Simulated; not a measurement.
# C7H8O at 2 levels of theory: results, times and hardware

C7H8O (SMILES OCc1ccccc1) has 16 atoms, and is taken here as neutral and with spin multiplicity 3, which need not be its ground state. A run at the B3LYP-D4/def2-TZVP level (296 basis functions) needed 26 s, on 4 threads of an Arm Neoverse V1. Every run below took under a minute.

Neighbour distances: C–O 1.41 Å, C–C 1.39 to 1.50 Å, O–H 0.96 Å, C–H 1.08 to 1.10 Å. Single point with forces, computed with an electronic-structure code. Settings: def2-TZVP (296 functions); unrestricted. B97M-V took 31 s on one NVIDIA H100 GPU and 2 threads of an AMD EPYC 7R13 (Zen 3). Result: energy −346.74006 hartree, dipole 1.35 D.

Another geometry was used too. Neighbour distances: C–O 1.42 Å, C–C 1.39 to 1.51 Å, O–H 0.96 Å, C–H 1.08 to 1.10 Å. Single point with forces, run with an electronic-structure code. Settings: def2-TZVP (296 functions); unrestricted. B3LYP-D4 took 26 s on 4 threads of an Arm Neoverse V1. Result: energy −346.78170 hartree, dipole 1.54 D.

The B3LYP-D4 run was launched with `dft run input.yaml --threads 4 --pin off --max-ram 11264MiB --backend cpu --events-out ev --progress --plain --runs-dir out`.

Each time is the wall time of a single run on a shared host, where other jobs can slow it. Other jobs may have used the GPU too. The times of the program are those of a development build of December 2026. Unless noted, its times include a search for a lower state from other starts. The results hold for the settings shown, and need not be converged.
